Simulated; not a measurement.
# What PBE and CCSD cost for C5H12O3

C5H12O3 (SMILES COC(C)(OC)OC) has 20 atoms, and is taken here as neutral and with spin multiplicity 3, which need not be its ground state. A run at the CCSD/6-31G* level (136 basis functions) finished in 26 s, on one NVIDIA H100 GPU and 2 threads of an AMD EPYC 7R13 (Zen 3). Every run below took under a minute.

Neighbour distances: C–O 1.38 to 1.42 Å, C–C 1.52 Å, C–H 1.09 to 1.10 Å. Single points, run with an electronic-structure code. Each one ran with one NVIDIA H100 GPU and 2 threads of an AMD EPYC 7R13 (Zen 3).
- PBE (def2-TZVP, 320 functions; unrestricted; also forces): 22 s; energy −422.80103 hartree, dipole 1.76 D
- CCSD (6-31G*, 136 functions; 8 frozen orbitals; restricted open-shell; scalar-relativistic): 26 s; energy −422.00037 hartree, correlation energy −1.25930 hartree

No ratio is drawn from the two times, since the runs differ in settings.

Another geometry was used too. Neighbour distances: C–O 1.26 to 1.46 Å, C–C 1.47 Å, C–H 0.97 to 1.21 Å. No bond of normal length joins C5H10O3, H and H, which come within 1.36 Å. The geometry need not be a minimum. Single point, computed with an electronic-structure code. Settings: aug-cc-pVDZ (292 functions); restricted open-shell. LC-ωPBE took 7.0 s on one NVIDIA H100 GPU and 2 threads of an AMD EPYC 7R13 (Zen 3). Result: energy −422.82940 hartree.

The CCSD/6-31G* run was launched with `dft run in.yaml --threads 2 --pin off --events-out ev --progress --plain --max-ram 32768MiB --backend cuda --devices 0, --max-vram 18GiB`.

Each time is the wall time of a single run on a shared host, where other jobs can slow it. Other jobs may have used the GPU too. The program was a development build of December 2026, and later builds may differ in speed. Unless noted, its times include a search for a lower state from other starts. The results hold for the settings shown, and need not be converged.
